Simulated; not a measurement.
# What HF and r²SCAN cost for In2H6S2

In2H6S2 has 10 atoms, and is taken here as neutral and with spin multiplicity 1. A run at the r²SCAN-D4/def2-SVP level (118 basis functions) needed 2.2 s, on 2 threads of an Intel Xeon Platinum 8488C (Sapphire Rapids).

Neighbour distances include: In–In 3.15 Å, In–S 2.72 Å, S–S 2.04 Å, In–H 1.72 to 1.77 Å. No bond of normal length joins In2H5S2 and H, which come within 1.57 Å. Single points, run with an electronic-structure code. Each run used 2 threads of an Intel Xeon Platinum 8488C (Sapphire Rapids).

| Method | Basis | Energy (hartree) | HOMO–LUMO gap (eV) | Wall time | Notes |
| --- | --- | --- | --- | --- | --- |
| r²SCAN-D4 | def2-SVP (118 functions) | −1180.02918 | 3.70 | 2.2 s | no search from other starts; core potential |
| HF | STO-3G (78 functions) | −12155.44072 | – | 1.2 s |  |

No ratio is drawn from the two times, since the runs differ in settings.

The r²SCAN-D4/def2-SVP run was launched with `dft run input.yaml --threads 2 --pin off --max-ram 5220MiB --events-out events.jsonl --progress --plain --runs-dir runs`.

Times are wall-clock times, each measured once on a host shared with other jobs, which makes it rough. The times of the program are those of a development build of December 2026. Unless noted, its times include a search for a lower state from other starts. Results belong to these settings; their convergence is not shown here.
